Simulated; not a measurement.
# The cost of calculations on Be32HS32

The system is a supercell of composition Be32HS32 with a charge of −1 per cell. A run at the HSE06 level (65 atoms, 1×1×1 shifted k mesh) finished in 7.9 s, on one NVIDIA GB200 GPU and 8 threads of an Arm Neoverse V2. Every run below took under ten seconds.

Cell: 65 atoms, edges of 9.676 Å, angles of 90°, 13.94 Å³ per atom. Single point with forces, populations and analysis of states, run with an electronic-structure code. Settings: plane waves to 420 eV with PAW; a 1×1×1 shifted k mesh; no spin polarisation; symmetry off. HSE06 took 7.9 s on one NVIDIA GB200 GPU and 8 threads of an Arm Neoverse V2. Result: largest force 0.213 eV/Å.

At one k point in this cell, the results of HSE06 may be off.

Starting cell: 65 atoms, edges of 9.676 Å, angles of 90°, 13.94 Å³ per atom. Its atoms' positions may differ from those above. Relaxation of the atoms, computed with an electronic-structure code. Further output: populations. Settings: plane waves to 420 eV with PAW; a 1×1×1 shifted k mesh; no spin polarisation; symmetry off. PBEsol took 5.7 s on one NVIDIA GB200 GPU and 8 threads of an Arm Neoverse V2. Result: gap 3.23 eV.

The HSE06 run was launched with `dft run in.yaml --threads 8 --pin off --max-ram 118750MiB --runs-dir r --events-out ev --progress --plain --backend cuda --devices 0, --max-vram 170GiB`.

Times are wall-clock times, each measured once on a shared host, where other jobs can slow it. Other jobs may have used the GPU too. The program was a development build of December 2026, and later builds may differ in speed. Gaps lie between the cell's highest filled and lowest empty level on the k mesh. Results belong to these settings; their convergence is not shown here.
